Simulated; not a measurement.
What PBE and MP2 cost for Sn4Ge

Sn4Ge has 5 atoms, and is taken here with a charge of −1 and with spin multiplicity 2. A run at the MP2/def2-TZVPD level (278 basis functions) took 44 s, on 4 threads of an Arm Neoverse V2, building on an earlier run. Every run below took under a minute.

Neighbour distances: Sn–Sn 2.87 to 2.89 Å, Sn–Ge 2.59 to 2.91 Å. Single points, computed with an electronic-structure code. Settings: def2-TZVPD (278 functions); unrestricted; no search from other starts; core potential; started from an earlier run. Each run used 4 threads of an Arm Neoverse V2.

Method      Energy (hartree)  Correlation energy (hartree)  Wall time  Notes
PBE-D4      −2934.14197       –                             12 s       also forces
r²SCAN-D4   −2934.75011       –                             27 s
PBE0-D4     −2934.20617       –                             26 s
r²SCAN0-D4  −2934.61180       –                             48 s
r²SCANh-D4  −2934.69399       –                             45 s
MP2         −2930.44318       −1.52027                      44 s       25 frozen orbitals

No ratio to PBE-D4 is drawn for the higher levels, since the runs differ in settings. ⟨S²⟩ of the unrestricted determinant reaches 1.32, against 0.75 for a pure spin state.

The MP2 run was launched with:
    dft run in.yaml --threads 4 --pin off --events-out ev --progress --plain --max-ram 4787MiB

Each time is the wall time of a single run on a host shared with other jobs, which makes it rough. The program was a development build of December 2026, and later builds may differ in speed. The results hold for the settings shown, and need not be converged.
